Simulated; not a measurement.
# C3H9F3GaN: results and run times by method

C3H9F3GaN has 17 atoms, and is taken here with a charge of +1 and with spin multiplicity 2. A run at the PBE0-D4/def2-TZVP level (319 basis functions) took 51 s, on 4 threads of an AMD EPYC, building on an earlier run. Every run below took under a minute.

Neighbour distances: Ga–F 1.74 to 1.75 Å, C–N 1.44 Å, C–H 1.10 to 1.12 Å. No bond of normal length joins GaF3 and C3H9N, which come within 2.19 Å. Single points, run with an electronic-structure code. Settings: def2-TZVP (319 functions); unrestricted; no search from other starts; started from an earlier run. Each run used 4 threads of an AMD EPYC.

| Method | Energy (hartree) | Wall time |
| --- | --- | --- |
| PBE-D4 | −2398.09264 | 20 s |
| PBE0-D4 | −2398.14621 | 51 s |

No ratio is drawn from the two times, because of a start from an earlier run.

The PBE0-D4 run was launched with `dft run in.yaml --threads 4 --pin off --events-out ev --progress --plain --max-ram 4787MiB`.

Each time is the wall time of a single run on a host shared with other jobs, which makes it rough. The times of the program are those of a development build of December 2026. Results belong to these settings; their convergence is not shown here.
